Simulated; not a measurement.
Timings for GeSiH3Cl2F: PBE, CCSD(T) and more

GeSiH3Cl2F (SMILES F[SiH](Cl)[GeH2][Cl]) has 8 atoms, and is taken here as neutral and with spin multiplicity 1. A run at the CCSD(T)/def2-TZVPP level (247 basis functions) finished in 3.2 min, on 4 threads of an Arm Neoverse V2. Every run below took under five minutes.

Neighbour distances include: Ge–Cl 2.16 Å, Ge–Si 2.38 Å, Si–Cl 2.04 Å, Si–F 1.59 Å. Single points, run with an electronic-structure code. Each one ran with 4 threads of an Arm Neoverse V2.

Method     Basis                       Energy (hartree)  Correlation energy (hartree)  HOMO–LUMO gap (eV)  Dipole (D)  Wall time  Notes
PBE-D4     def2-TZVPP (247 functions)  −3387.85673       –                             5.14                1.46        2.4 s      also forces
r²SCAN-D4  def2-TZVPP (247 functions)  −3388.65702       –                             5.69                1.52        5.5 s      also forces
PBE0-D4    def2-TZVPP (247 functions)  −3388.01500       –                             7.23                –           3.8 s
ωB97M-V    def2-TZVPP (247 functions)  −3388.58074       –                             11.17               1.56        14 s       also forces
ωB97X-V    def2-TZVPP (247 functions)  −3388.38419       –                             11.59               –           9.0 s
B2PLYP     def2-TZVPP (247 functions)  −3387.98835       –                             –                   –           6.0 s      25 frozen orbitals
MP2        def2-QZVPP (446 functions)  −3386.15229       −1.33267                      –                   –           21 s       25 frozen orbitals
CCSD(T)    def2-TZVPP (247 functions)  −3385.82026       −1.08236                      –                   –           3.2 min    25 frozen orbitals

At the same numerical settings on the same kind of machine, r²SCAN-D4/def2-TZVPP took about 2.3 times as long as PBE-D4/def2-TZVPP, and ωB97M-V/def2-TZVPP about 5.7 times. No ratio to PBE-D4/def2-TZVPP is drawn for the other higher levels, since the runs differ in settings.

The CCSD(T)/def2-TZVPP run was launched with:
    dft run in.yaml --threads 4 --pin off --events-out ev --progress --plain --max-ram 10444MiB

Each time is the wall time of a single run on a shared host, where other jobs can slow it. The times of the program are those of a development build of December 2026. Unless noted, its times include a search for a lower state from other starts. The results hold for the settings shown, and need not be converged.
